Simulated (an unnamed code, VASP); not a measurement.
B5P at 3 levels of theory: results, times and hardware

The system is a crystal of composition B5P. A run at the HSE06 level (6 atoms, 6×6×6 k mesh) needed 39 min in the unnamed code, on 1 thread of an Intel Xeon at 2.5 GHz (Skylake/Cascade Lake).

Cell: 6 atoms, space group P4mm, edges of 4.279, 4.279 and 4.416 Å, angles of 90°, 13.48 Å³ per atom. Single points, computed with the unnamed code. Settings: a 6×6×6 k mesh; no spin polarisation. Each run used 1 thread of an Intel Xeon at 2.5 GHz (Skylake/Cascade Lake).

Method  Basis        Gap (eV)  Pressure (GPa)  Largest force (eV/Å)  Wall time  Notes
PBE     PAW, 420 eV  0.88      –               –                     11 s       started from an earlier run; also analysis of states
r²SCAN  PAW, 500 eV  0.93      −1.5            0.208                 21 s       also forces and stress
HSE06   PAW, 420 eV  1.50      −1.9            0.309                 39 min     also forces, stress, bands on a path, DOS, populations and fields on a grid

No ratio to PBE is drawn for r²SCAN or HSE06, since the runs differ in settings. From PBE to HSE06 the gap goes from 0.88 to 1.50 eV.

The cell is the same as above. Single points with forces and stress, computed with VASP 6.6.1. Settings: a 6×6×6 k mesh; no spin polarisation.

Method  Basis               Gap (eV)  Pressure (GPa)  Largest force (eV/Å)  Hardware                                               Notes
PBE     PAW (B, P), 500 eV  0.87      −0.1            0.034                 1 MPI rank, Intel Xeon Platinum 8259CL (Cascade Lake)  also fields on a grid
r²SCAN  PAW (B, P), 550 eV  0.93      −1.6            0.272                 1 MPI rank, Intel Xeon
HSE06   PAW (B, P), 420 eV  1.49      −2.0            0.359                 1 MPI rank, Intel Xeon

The HSE06 (unnamed code) run was launched with:
    dft run input.yaml --threads 1 --pin off --max-ram 2560MiB --backend cpu --events-out ev --progress --plain --runs-dir out

Each time is the wall time of a single run on a host shared with other jobs, which makes it rough. The times of the unnamed code are those of a development build of December 2026. Gaps are read on the k mesh, which can miss the band edges. Results belong to these settings; their convergence is not shown here.
